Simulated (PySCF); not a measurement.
C2H6B2O4: results and run times by method

C2H6B2O4 (SMILES OB(O)B1OCCO1) has 14 atoms, and is taken here as neutral and with spin multiplicity 1. An NMR calculation at the PBE0/pcSseg-1 level (166 basis functions) needed 23 s in PySCF, on 1 thread of an Arm Neoverse V1. Every run below took under a minute.

Neighbour distances include: C–O 1.42 Å, B–O 1.36 to 1.38 Å, C–C 1.54 Å, B–B 1.72 Å. NMR calculations, computed with PySCF 2.14.0 (with in-house routines). Settings: pcSseg-1 (166 functions); density fitting. Each one ran with 1 thread of an Arm Neoverse V1.

Method     Mean C shielding (ppm)  Mean H shielding (ppm)  HOMO–LUMO gap (eV)  Wall time  Notes
CAM-B3LYP  114.3                   27.05                   10.30               22 s
PBE0       116.6                   27.00                   7.72                23 s       also field gradients and fields on a grid

No cost ratio is given, since the runs differ in settings.

Times are wall-clock times, each measured once on a shared host, where other jobs can slow it. The results hold for the settings shown, and need not be converged.
